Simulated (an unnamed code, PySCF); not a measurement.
# C2H8F3NSi2: results and run times by method

C2H8F3NSi2 (SMILES FC(F)(F)C[SiH2]N[SiH3]) has 16 atoms, and is taken here as neutral and with spin multiplicity 1. A run at the CCSD(T)/def2-SVP level (160 basis functions) needed 62 s in the unnamed code, on 4 threads of an Arm Neoverse V1.

Neighbour distances include: Si–N 1.75 Å, Si–C 1.91 Å, C–F 1.35 to 1.37 Å, C–C 1.51 Å. Single points, run with the unnamed code. Hardware for each run: 4 threads of an Arm Neoverse V1.

| Method | Basis | Energy (hartree) | Correlation energy (hartree) | Wall time | Notes |
| --- | --- | --- | --- | --- | --- |
| MP2 | def2-TZVPP (382 functions) | −1012.84599 | −1.53577 | 12 s | 16 frozen orbitals |
| CCSD(T) | def2-SVP (160 functions) | −1011.85982 | −1.28709 | 62 s | 16 frozen orbitals |

No cost ratio is given, since the runs differ in settings.

Another geometry was used too. Neighbour distances include: Si–N 1.72 to 1.74 Å, Si–C 1.91 Å, C–F 1.34 to 1.35 Å, C–C 1.49 Å. NMR calculation with field gradients, run with PySCF 2.14.0 (with in-house routines). Settings: pcSseg-1 (190 functions); density fitting; PBE0. Result: mean C shielding 106.4 ppm, mean H shielding 28.29 ppm, HOMO–LUMO gap 7.56 eV.

Neighbour distances include: Si–N 1.72 to 1.74 Å, Si–C 1.91 Å, C–F 1.34 to 1.35 Å, C–C 1.49 Å. Single point, computed with the unnamed code. Settings: def2-SVP (160 functions); no search from other starts. r²SCAN-D4 took 2.5 s on 4 threads of an Arm Neoverse V1. Result: energy −1013.58643 hartree.

The CCSD(T)/def2-SVP run was launched with `dft run input.yaml --threads 4 --pin off --max-ram 7830MiB --events-out events.jsonl --progress --plain --runs-dir runs`.

Each time is the wall time of a single run on a host shared with other jobs, which makes it rough. The unnamed code was a development build of December 2026, and later builds may differ in speed. Unless noted, its times include a search for a lower state from other starts. Results belong to these settings; their convergence is not shown here.
